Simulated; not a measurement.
# What PBE and PBE0 cost for C16H14

C16H14 (SMILES [H]C=Cc1ccc(C=Cc2ccccc2)cc1) has 30 atoms, and is taken here as neutral and with spin multiplicity 3, which need not be its ground state. A run at the PBE0-D4/def2-TZVP level (580 basis functions) finished in 6.0 s, on one NVIDIA H100 GPU and 2 threads of an AMD EPYC 7R13 (Zen 3). Every run below took under ten seconds.

Neighbour distances: C–C 1.35 to 1.47 Å, C–H 1.10 to 1.11 Å. Single points, computed with an electronic-structure code. Settings: def2-TZVP (580 functions); unrestricted; no search from other starts; density fitting. Each run used one NVIDIA H100 GPU and 2 threads of an AMD EPYC 7R13 (Zen 3).

| Method | Energy (hartree) | Wall time | Notes |
| --- | --- | --- | --- |
| PBE-D4 | −617.46846 | 7.5 s | started from an earlier run |
| PBE0-D4 | −617.51410 | 6.0 s |  |

No ratio is drawn from the two times, since the runs differ in settings.

The PBE0-D4 run was launched with `dft run in.yaml --threads 2 --pin off --events-out ev --progress --plain --max-ram 32768MiB --backend cuda --devices 0, --max-vram 18GiB`.

Each time is the wall time of a single run on a shared host, where other jobs can slow it. Other jobs may have used the GPU too. The times of the program are those of a development build of December 2026. The results hold for the settings shown, and need not be converged.
